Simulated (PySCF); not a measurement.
# C3H13GeNSi: results and run times by method

C3H13GeNSi (SMILES CC[SiH2][GeH2][NH]C) has 19 atoms, and is taken here as neutral and with spin multiplicity 1. An NMR calculation at the PBE0/pcSseg-0 level (100 basis functions) finished in 12 s in PySCF, on 1 thread of an Arm Neoverse V1. Every run below took under a minute.

Neighbour distances include: Ge–Si 2.35 Å, Ge–N 1.83 Å, Si–C 1.90 Å, C–N 1.45 Å. NMR calculations, run with PySCF 2.14.0 (with in-house routines). Settings: density fitting. Each one ran with 1 thread of an Arm Neoverse V1.

| Method | Basis | Mean C shielding (ppm) | Mean H shielding (ppm) | HOMO–LUMO gap (eV) | Wall time |
| --- | --- | --- | --- | --- | --- |
| OLYP | def2-SVPD (246 functions) | 172.8 | 29.34 | 4.27 | 58 s |
| PBE0 | pcSseg-0 (100 functions) | 177.5 | 30.97 | 6.41 | 12 s |

No cost ratio is given, since the runs differ in settings.

Each time is the wall time of a single run on a shared host, where other jobs can slow it. Results belong to these settings; their convergence is not shown here.
